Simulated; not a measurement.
C2H5AlBr at 11 levels of theory: results, times and hardware

C2H5AlBr (SMILES [CH2][Al]([CH3])[Br]) has 9 atoms, and is taken here as neutral and with spin multiplicity 2. A run at the CCSD(T)/def2-TZVPP level (222 basis functions) took 3.5 min, on 4 threads of an Intel Xeon Platinum 8488C (Sapphire Rapids). Every run below took under five minutes.

Neighbour distances: Al–Br 2.27 Å, Al–C 1.92 to 1.94 Å, C–H 1.09 Å. Single points, run with an electronic-structure code. Settings: unrestricted. Each one ran with 4 threads of an Intel Xeon Platinum 8488C (Sapphire Rapids).

Method     Basis                       Energy (hartree)  Correlation energy (hartree)  Dipole (D)  Wall time  Notes
LDA        def2-TZVPP (222 functions)  −2890.48438       –                             –           1.2 s
BLYP-D4    def2-TZVPP (222 functions)  −2895.86377       –                             –           2.0 s
B97M-V     def2-TZVPP (222 functions)  −2895.35280       –                             –           6.5 s
r²SCAN-D4  def2-TZVPP (222 functions)  −2895.78437       –                             2.17        4.4 s      also forces
HSE06-D4   def2-TZVPP (222 functions)  −2895.35653       –                             –           3.8 s
LC-ωPBE    def2-TZVPP (222 functions)  −2895.38209       –                             –           2.7 s
PBE0-D4    def2-TZVPP (222 functions)  −2895.36356       –                             –           3.4 s
B2PLYP     def2-TZVPP (222 functions)  −2895.29349       –                             –           4.9 s      16 frozen orbitals
MP2        def2-QZVPP (423 functions)  −2894.14355       −1.01241                      –           18 s       16 frozen orbitals
RPA@PBE    def2-TZVPP (222 functions)  −2894.13379       −1.10770                      –           6.0 s      16 frozen orbitals
CCSD(T)    def2-TZVPP (222 functions)  −2893.80464       −0.73344                      –           3.5 min    16 frozen orbitals

No ratio to LDA/def2-TZVPP is drawn for the higher levels, because of different settings or searches for a lower state.

The CCSD(T)/def2-TZVPP run was launched with:
    dft run in.yaml --threads 4 --pin off --events-out ev --progress --plain --max-ram 10444MiB

Times are wall-clock times, each measured once on a shared host, where other jobs can slow it. The times of the program are those of a development build of December 2026. Unless noted, its times include a search for a lower state from other starts. The results hold for the settings shown, and need not be converged.
